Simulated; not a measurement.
# The cost of calculations on CH5AlN

CH5AlN has 8 atoms, and is taken here with a charge of +1 and with spin multiplicity 1. A run at the CCSD(T)/def2-TZVPP level (174 basis functions) needed 23 s, on 2 threads of an Arm Neoverse V1. Every run below took under a minute.

Neighbour distances include: Al–N 2.12 Å, C–N 1.27 Å, N–H 1.02 Å, C–H 1.09 Å. No bond of normal length joins CH3AlN and H2, which come within 2.81 Å. Single points, computed with an electronic-structure code. Settings: def2-TZVPP (174 functions). Each run used 2 threads of an Arm Neoverse V1.
- PBE-D4: 1.6 s; energy −337.78962 hartree
- r²SCAN-D4: 3.5 s; energy −337.95368 hartree
- B3LYP-D4: 2.4 s; energy −338.08893 hartree
- PBE0-D4: 2.4 s; energy −337.81695 hartree, HOMO–LUMO gap 4.81 eV
- ωB97M-V: 7.5 s; energy −337.98867 hartree
- CCSD(T) (7 frozen orbitals): 23 s; energy −337.41976 hartree, correlation energy −0.48847 hartree

With matching settings and hardware, r²SCAN-D4 took about 2.1 times as long as PBE-D4, ωB97M-V about 4.6 times and CCSD(T) about 14 times.

The CCSD(T) run was launched with `dft run in.yaml --threads 2 --pin off --events-out ev --progress --plain --max-ram 4352MiB`.

Times are wall-clock times, each measured once on a shared host, where other jobs can slow it. The times of the program are those of a development build of December 2026. Unless noted, its times include a search for a lower state from other starts. The results hold for the settings shown, and need not be converged.
